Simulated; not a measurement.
# The cost of calculations on BPO4

The system is a crystal of composition BPO4. A relaxation of cell and atoms at the r²SCAN+rVV10 level (6 atoms, 10×10×6 k mesh) finished in 7.9 min, on 2 threads of an Arm Neoverse N1. Every run below took under ten minutes.

Starting cell: 6 atoms, space group C2/m, edges of 5.949, 5.949 and 4.367 Å, angles of 111.2°, 111.2° and 24.3°, 9.85 Å³ per atom. Relaxation of cell and atoms, run with an electronic-structure code. Further output: fields on a grid. Settings: plane waves to 500 eV with PAW; a 10×10×6 k mesh; no spin polarisation. r²SCAN+rVV10 took 7.9 min on 2 threads of an Arm Neoverse N1. Result: relaxed volume 8.26 Å³/atom, gap 6.98 eV.

Starting cell: 6 atoms, space group C2/m, edges of 5.324, 5.324 and 4.934 Å, angles of 117.5°, 117.5° and 30.7°, 10.46 Å³ per atom. Relaxation of cell and atoms, computed with an electronic-structure code. Settings: plane waves to 420 eV with PAW; an 8×8×6 k mesh; no spin polarisation. PBEsol took 5.8 min on 2 threads of an Arm Neoverse N1. Result: relaxed volume 9.85 Å³/atom, gap 5.99 eV.

The r²SCAN+rVV10 run was launched with `dft run input.yaml --threads 2 --pin off --max-ram 2211MiB --backend cpu --events-out ev --progress --plain --runs-dir out`.

Each time is the wall time of a single run on a shared host, where other jobs can slow it. The times of the program are those of a development build of December 2026. Gaps are read on the k mesh, which can miss the band edges. Results belong to these settings; their convergence is not shown here.
